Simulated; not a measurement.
# AuTe2: results and run times by method

The system is a crystal of composition AuTe2. A relaxation of cell and atoms at the r²SCAN level (3 atoms, 4×4×4 k mesh) took 12 s, on 1 thread of a virtual AMD Turin (Zen 5).

Starting cell: 3 atoms, space group Fm-3m, edges of 4.727 Å, angles of 60°, 24.90 Å³ per atom. Relaxations of cell and atoms, run with an electronic-structure code. Settings: a 4×4×4 k mesh; no spin polarisation.
- PBE (plane waves to 420 eV with PAW): 2.4 s on 1 thread of an Intel Xeon 6975P-C (Granite Rapids); relaxed volume 28.74 Å³/atom, no gap
- r²SCAN (plane waves to 500 eV with PAW): 12 s on 1 thread of a virtual AMD Turin (Zen 5); relaxed volume 28.55 Å³/atom, no gap

No ratio is drawn from the two times, since the runs differ in hardware and settings.

The r²SCAN run was launched with `dft run input.yaml --threads 1 --pin off --max-ram 3072MiB --backend cpu --events-out ev --progress --plain --runs-dir out`.

Times are wall-clock times, each measured once on a host shared with other jobs, which makes it rough. The times of the program are those of a development build of December 2026. The results hold for the settings shown, and need not be converged.
